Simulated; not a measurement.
# The cost of calculations on GdCo3

The system is a crystal of composition GdCo3. A run at the HSE06 level (4 atoms, 6×6×6 k mesh) took 3.3 min, on 2 threads of an Arm Neoverse V1, building on an earlier run. Every run below took under five minutes.

Cell: 4 atoms, space group Pm-3m, edges of 3.893 Å, angles of 90°, 14.75 Å³ per atom. Single points with forces, stress and populations, run with an electronic-structure code. Settings: plane waves to 420 eV with PAW. Hardware for each run: 2 threads of an Arm Neoverse V1.

| Method | k mesh | Gap (eV) | Pressure (GPa) | Net moment (μB) | Wall time | Notes |
| --- | --- | --- | --- | --- | --- | --- |
| PBE+U | 8×8×8 | none | −2.7 | – | 14 s | U = 6 eV on Gd; no spin polarisation |
| HSE06 | 6×6×6 | none | 11.5 | 2.99 | 3.3 min | spin-polarised; started from an earlier run; also fields on a grid |

No cost ratio is given, since the runs differ in settings.

The HSE06 run was launched with `dft run input.yaml --threads 2 --pin off --max-ram 2662MiB --backend cpu --events-out ev --progress --plain --runs-dir out`.

Each time is the wall time of a single run on a host shared with other jobs, which makes it rough. The times of the program are those of a development build of December 2026. With spin, its times can include a search for a lower state. Results belong to these settings; their convergence is not shown here.
